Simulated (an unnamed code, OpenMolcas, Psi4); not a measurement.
# BBr2Cl: results and run times by method

BBr2Cl has 4 atoms, and is taken here with a charge of +1 and with spin multiplicity 2. A run at the RPA@PBE/cc-pVTZ level (150 basis functions) took 76 s in the unnamed code, on 1 thread of an Arm Neoverse V2.

Neighbour distances: B–Br 1.90 Å, B–Cl 1.73 Å. Single point, computed with the unnamed code. Settings: cc-pVTZ (150 functions); unrestricted. RPA@PBE (34 frozen orbitals) took 76 s on 1 thread of an Arm Neoverse V2. Result: energy −5629.80235 hartree, correlation energy −1.00672 hartree.

Another geometry was used too. Neighbour distances: B–Br 1.88 Å, B–Cl 1.72 Å. Single point, computed with OpenMolcas 26.06. Settings: aug-pcseg-2 (214 functions); unrestricted; RICD fitting; O3LYP. Result: energy −5634.30333 hartree.

Another geometry was used too. Neighbour distances: B–Br 1.90 Å, B–Cl 1.74 Å. Single point, run with Psi4 1.11. Settings: def2-mTZVP (113 functions); unrestricted; density fitting; B97-3c. Result: energy −5634.88866 hartree.

The RPA@PBE/cc-pVTZ run was launched with `dft run input.yaml --threads 1 --pin off --max-ram 3480MiB --events-out events.jsonl --progress --plain --runs-dir runs`.

Times are wall-clock times, each measured once on a shared host, where other jobs can slow it. The unnamed code was a development build of December 2026, and later builds may differ in speed. Unless noted, its times include a search for a lower state from other starts. Results belong to these settings; their convergence is not shown here.
